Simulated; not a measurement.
# NaAsH2: results and run times by method

NaAsH2 has 4 atoms, and is taken here as neutral and with spin multiplicity 1. A run at the CCSD(T)/def2-QZVPP level (207 basis functions) took 38 s, on 1 thread of an AMD EPYC 7B13 (Zen 3).

Neighbour distances: As–H 1.52 to 1.53 Å. No bond of normal length joins AsH2 and Na, which come within 3.82 Å. Single points, run with an electronic-structure code. Settings: def2-QZVPP (207 functions). Each run used 1 thread of an AMD EPYC 7B13 (Zen 3).

| Method | Energy (hartree) | Correlation energy (hartree) | Wall time | Notes |
| --- | --- | --- | --- | --- |
| BLYP | −2399.43286 | – | 23 s | unrestricted |
| PBE | −2398.92626 | – | 20 s | unrestricted |
| B97M-V | −2398.92559 | – | 49 s | unrestricted |
| r²SCAN | −2399.33628 | – | 41 s | unrestricted |
| HF | −2397.24394 | – | 33 s | unrestricted |
| B3LYP | −2399.44051 | – | 35 s | unrestricted |
| PBE0 | −2398.99914 | – | 28 s | unrestricted |
| ωB97M-V | −2399.21375 | – | 2.4 min | unrestricted |
| B2PLYP | −2398.83492 | – | 80 s | 19 frozen orbitals; unrestricted |
| CCSD(T) | −2397.41331 | −0.20131 | 38 s | 19 frozen orbitals |

No ratio to PBE is drawn for the higher levels, because of different settings or searches for a lower state. ⟨S²⟩ of the unrestricted determinant reaches 1.02, against 0.00 for a pure spin state.

The CCSD(T) run was launched with `dft run in.yaml --threads 1 --pin off --events-out ev --progress --plain --max-ram 2393MiB`.

Each time is the wall time of a single run on a host shared with other jobs, which makes it rough. The program was a development build of December 2026, and later builds may differ in speed. Unless noted, its times include a search for a lower state from other starts. The results hold for the settings shown, and need not be converged.
